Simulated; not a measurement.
How long does CCSD(T) take for CH7FSi3?

CH7FSi3 (SMILES F[SiH]1C[SiH2][SiH2]1) has 12 atoms, and is taken here as neutral and with spin multiplicity 1. A run at the CCSD(T)/def2-TZVPP level (286 basis functions) took 3.8 min, on 4 threads of an Arm Neoverse V2.

Neighbour distances include: Si–Si 2.35 Å, Si–F 1.61 Å, Si–C 1.88 to 1.90 Å, Si–H 1.49 Å. Single points, run with an electronic-structure code. Each run used 4 threads of an Arm Neoverse V2.

Method     Basis                       Energy (hartree)  Correlation energy (hartree)  HOMO–LUMO gap (eV)  Dipole (D)  Wall time  Notes
PBE-D4     def2-TZVPP (286 functions)  −1010.18852       –                             4.53                1.45        3.2 s      also forces
r²SCAN-D4  def2-TZVPP (286 functions)  −1010.64266       –                             4.98                1.48        6.5 s      also forces
PBE0-D4    def2-TZVPP (286 functions)  −1010.28385       –                             6.42                –           4.0 s
ωB97M-V    def2-TZVPP (286 functions)  −1010.66361       –                             10.22               1.48        16 s       also forces
ωB97X-V    def2-TZVPP (286 functions)  −1010.60441       –                             10.71               –           11 s
B2PLYP     def2-TZVPP (286 functions)  −1010.32487       –                             –                   –           7.5 s      17 frozen orbitals
MP2        def2-QZVPP (534 functions)  −1009.20811       −0.84729                      –                   –           29 s       17 frozen orbitals
CCSD(T)    def2-TZVPP (286 functions)  −1009.20245       −0.87489                      –                   –           3.8 min    17 frozen orbitals

On like hardware and at like settings, r²SCAN-D4/def2-TZVPP took about 2.0 times as long as PBE-D4/def2-TZVPP, and ωB97M-V/def2-TZVPP about 4.8 times. No ratio to PBE-D4/def2-TZVPP is drawn for the other higher levels, since the runs differ in settings.

The CCSD(T)/def2-TZVPP run was launched with:
    dft run in.yaml --threads 4 --pin off --events-out ev --progress --plain --max-ram 10444MiB

Each time is the wall time of a single run on a shared host, where other jobs can slow it. The program was a development build of December 2026, and later builds may differ in speed. Unless noted, its times include a search for a lower state from other starts. The results hold for the settings shown, and need not be converged.
